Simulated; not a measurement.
# Na3Li3: results and run times by method

Na3Li3 has 6 atoms, and is taken here as neutral and with spin multiplicity 1. A run at the CCSD(T)/def2-TZVPP level (153 basis functions) finished in 35 s, on 4 threads of an Arm Neoverse V2, building on an earlier run. Every run below took under a minute.

Neighbour distances: Na–Na 3.67 Å, Na–Li 3.11 to 3.47 Å, Li–Li 2.89 to 3.20 Å. Single points, run with an electronic-structure code. Settings: no search from other starts; started from an earlier run. Each one ran with 4 threads of an Arm Neoverse V2.
- LDA (def2-TZVP, 138 functions): 0.86 s; energy −506.49154 hartree, HOMO–LUMO gap 1.22 eV
- PBE (def2-TZVP, 138 functions; also forces): 1.4 s; energy −509.02514 hartree, HOMO–LUMO gap 1.22 eV, dipole 0.86 D
- r²SCAN (def2-TZVP, 138 functions): 2.6 s; energy −509.31619 hartree, HOMO–LUMO gap 1.36 eV
- PBE0 (def2-TZVP, 138 functions): 1.4 s; energy −509.07675 hartree, HOMO–LUMO gap 2.08 eV
- ωB97X-V (def2-TZVP, 138 functions): 8.5 s; energy −509.29672 hartree, HOMO–LUMO gap 4.52 eV
- CCSD(T) (def2-TZVPP, 153 functions; 3 frozen orbitals): 35 s; energy −508.62799 hartree, correlation energy −0.73229 hartree

No ratio to PBE/def2-TZVP is drawn for the higher levels, since the runs differ in settings.

The CCSD(T)/def2-TZVPP run was launched with `dft run in.yaml --threads 4 --pin off --events-out ev --progress --plain --max-ram 3916MiB`.

Times are wall-clock times, each measured once on a shared host, where other jobs can slow it. The times of the program are those of a development build of December 2026. Results belong to these settings; their convergence is not shown here.
